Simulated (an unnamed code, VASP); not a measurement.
# LiCuOF: results and run times by method

The system is a crystal of composition LiCuOF.

Starting cell: 4 atoms, space group P4/mmm, edges of 2.794, 2.794 and 4.988 Å, angles of 90°, 9.74 Å³ per atom. Relaxations of cell and atoms, run with VASP 6.6.1.

| Method | Basis | k mesh | Relaxed volume (Å³/atom) | Gap (eV) | Net moment (μB) | Wall time | Hardware | Notes |
| --- | --- | --- | --- | --- | --- | --- | --- | --- |
| LDA+U | PAW (Cu, F, Li_sv, O), 750 eV | 6×6×4 | 8.59 | none | 0.89 | 5.9 min | 1 MPI rank, AMD EPYC (Zen 5) | U = 5 eV on Cu; spin-polarised; also populations |
| PBEsol | PAW (Cu, F, Li_sv, O), 750 eV | 9×9×5 | 9.42 | none | – | 2.2 min | 1 MPI rank, Intel Xeon | no spin polarisation |
| r²SCAN | PAW (Cu, F, Li_sv, O), 830 eV | 5×5×3 | 9.41 | none | – | 5.5 min | 1 MPI rank, AMD EPYC (Zen 5) | no spin polarisation |

No ratio to LDA+U is drawn for r²SCAN, since the runs differ in settings. The time of r²SCAN includes a first relaxation with PBE, which took 95 s.

The cell is the same as at the start above. Single points with forces, computed with the unnamed code. Settings: no spin polarisation.

| Method | Basis | k mesh | Gap (eV) | Pressure (GPa) | Hardware | Notes |
| --- | --- | --- | --- | --- | --- | --- |
| PBE | PAW, 420 eV | 9×9×6 | none | 0.6 | 2 threads, AMD EPYC 7B13 (Zen 3) | also stress |
| PBE0 | PAW, 600 eV | 7×7×4 | none | – | 4 threads, Intel Xeon Platinum 8375C (Ice Lake) |  |

The PBE0 run was launched with `dft run input.yaml --threads 4 --pin off --max-ram 12288MiB --backend cpu --events-out ev --progress --plain --runs-dir out`.

Each time is the wall time of a single run on a shared host, where other jobs can slow it. The unnamed code was a development build of December 2026. The 5×5×3 mesh is coarse, and a denser one would cost more. The results hold for the settings shown, and need not be converged.
